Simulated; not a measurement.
# Timings for C2H6FNSi: BHLYP and MP2

C2H6FNSi (SMILES C=N[SiH](C)F) has 11 atoms, and is taken here as neutral and with spin multiplicity 3, which need not be its ground state. A run at the MP2/6-31++G** level (130 basis functions) took 2.4 s, on 4 threads of an Arm Neoverse V2. Every run below took under ten seconds.

Neighbour distances include: Si–F 1.61 Å, Si–N 1.72 Å, Si–C 1.85 Å, C–N 1.26 Å. Single points, run with an electronic-structure code. Settings: 6-31++G** (130 functions); unrestricted. Hardware for each run: 4 threads of an Arm Neoverse V2.

| Method | Energy (hartree) | Correlation energy (hartree) | Wall time | Notes |
| --- | --- | --- | --- | --- |
| BHLYP-D4 | −523.74319 | – | 4.1 s |  |
| MP2 | −522.69168 | −0.67411 | 2.4 s | 9 frozen orbitals |

No ratio is drawn from the two times, because of searches for a lower state.

The MP2 run was launched with `dft run in.yaml --threads 4 --pin off --events-out ev --progress --plain --max-ram 10444MiB`.

Times are wall-clock times, each measured once on a host shared with other jobs, which makes it rough. The program was a development build of December 2026, and later builds may differ in speed. Unless noted, its times include a search for a lower state from other starts. The results hold for the settings shown, and need not be converged.
